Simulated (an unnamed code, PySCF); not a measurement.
# C2H7Si: results and run times by method

C2H7Si (SMILES C[CH][SiH3]) has 10 atoms, and is taken here as neutral and with spin multiplicity 2.

Neighbour distances: Si–C 1.85 Å, C–C 1.48 Å, Si–H 1.46 to 1.47 Å, C–H 1.08 to 1.09 Å. Single points, run with the unnamed code. Settings: unrestricted. Each one ran with 2 threads of an Intel Xeon at 2.5 GHz (Skylake/Cascade Lake).

| Method | Basis | Energy (hartree) | Wall time | Notes |
| --- | --- | --- | --- | --- |
| r²SCAN-D4 | def2-SVP (81 functions) | −369.62278 | 3.6 s | no search from other starts |
| HF | STO-3G (26 functions) | −364.44690 | 0.47 s |  |

No ratio is drawn from the two times, since the runs differ in settings.

Another geometry was used too. Neighbour distances: Si–C 1.85 Å, C–C 1.49 Å, Si–H 1.49 to 1.50 Å, C–H 1.10 to 1.11 Å. Single point, run with PySCF 2.14.0 (with in-house routines). Settings: def2-TZVP (141 functions); unrestricted; density fitting; M06-2X. Result: energy −369.81618 hartree, dipole 1.03 D.

The r²SCAN-D4/def2-SVP run was launched with `dft run input.yaml --threads 2 --pin off --max-ram 4350MiB --events-out events.jsonl --progress --plain --runs-dir runs`.

Times are wall-clock times, each measured once on a host shared with other jobs, which makes it rough. The unnamed code was a development build of December 2026, and later builds may differ in speed. Unless noted, its times include a search for a lower state from other starts. The results hold for the settings shown, and need not be converged.
